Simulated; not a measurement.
C7H7NS: results and run times by method

C7H7NS (SMILES C=Cc1cnccc1S) has 16 atoms, and is taken here as neutral and with spin multiplicity 1. A run at the CCSD(T)/def2-SVP level (165 basis functions) finished in 2.7 min, on 2 threads of an Intel Xeon at 2.5 GHz (Skylake/Cascade Lake). Every run below took under five minutes.

Neighbour distances include: C–S 1.77 Å, C–N 1.34 Å, C–C 1.35 to 1.47 Å, S–H 1.36 Å. Single points, computed with an electronic-structure code. Hardware for each run: 2 threads of an Intel Xeon at 2.5 GHz (Skylake/Cascade Lake).

Method   Basis                       Energy (hartree)  Correlation energy (hartree)  Wall time  Notes
MP2      def2-TZVPP (388 functions)  −722.70491        −1.48100                      80 s       13 frozen orbitals
CCSD(T)  def2-SVP (165 functions)    −722.05211        −1.32124                      2.7 min    13 frozen orbitals

No ratio is drawn from the two times, since the runs differ in settings.

Another geometry was used too. Neighbour distances include: C–S 1.77 Å, C–N 1.32 Å, C–C 1.33 to 1.46 Å, S–H 1.33 Å. Single point, computed with an electronic-structure code. Settings: def2-SVP (165 functions); no search from other starts. r²SCAN-D4 took 8.4 s on 2 threads of an Intel Xeon at 2.5 GHz (Skylake/Cascade Lake). Result: energy −723.29655 hartree, HOMO–LUMO gap 3.97 eV.

The CCSD(T)/def2-SVP run was launched with:
    dft run input.yaml --threads 2 --pin off --max-ram 5220MiB --events-out events.jsonl --progress --plain --runs-dir runs

Each time is the wall time of a single run on a host shared with other jobs, which makes it rough. The times of the program are those of a development build of December 2026. Unless noted, its times include a search for a lower state from other starts. The results hold for the settings shown, and need not be converged.
